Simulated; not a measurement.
# How long does HSE06 take for Ti36HO71?

The system is a supercell of composition Ti36HO71 with a charge of +1 per cell. A run at the HSE06 level (108 atoms, 1×1×1 k mesh) took 44 s, on one NVIDIA H100 GPU and 4 threads of an AMD EPYC 7R13 (Zen 3), building on an earlier run. Every run below took under five minutes.

Cell: 108 atoms, edges of 11.396, 11.396 and 11.091 Å, angles of 110°, 110° and 90°, 11.67 Å³ per atom. Single points with forces, run with an electronic-structure code. Settings: no spin polarisation. Each one ran with one NVIDIA H100 GPU and 4 threads of an AMD EPYC 7R13 (Zen 3).
- PBE (plane waves to 420 eV with PAW (an earlier set); 2×2×2 shifted mesh; started from an earlier run; also populations and analysis of states): 17 s; gap 2.44 eV, largest force 0.117 eV/Å
- r²SCAN (plane waves to 500 eV with PAW (an earlier set); 1×1×1 mesh): 5.5 s; gap 2.60 eV, largest force 0.153 eV/Å
- HSE06 (plane waves to 420 eV with PAW (an earlier set); 1×1×1 mesh; started from an earlier run; also populations and analysis of states): 44 s; gap 3.70 eV, largest force 0.397 eV/Å

No ratio to PBE is drawn for r²SCAN or HSE06, since the runs differ in settings.

Another structure of this composition, at the start: 108 atoms, edges of 11.311, 11.311 and 9.548 Å, angles of 90°, 11.31 Å³ per atom. Relaxation of the atoms, computed with an electronic-structure code. Further output: populations and analysis of states. Settings: plane waves to 420 eV with PAW; a 1×1×1 shifted k mesh; no spin polarisation; symmetry off. HSE06 took 1.8 min on one NVIDIA GB300 GPU and 8 threads of an Arm Neoverse V2. Result: gap 4.06 eV.

The HSE06 (relaxation) run was launched with `dft run in.yaml --threads 8 --pin off --max-ram 118750MiB --runs-dir r --events-out ev --progress --plain --backend cuda --devices 0,`.

Each time is the wall time of a single run on a shared host, where other jobs can slow it. Other jobs may have used the GPU too. The program was a development build of December 2026, and later builds may differ in speed. Gaps lie between the cell's highest filled and lowest empty level on the k mesh. Results belong to these settings; their convergence is not shown here.
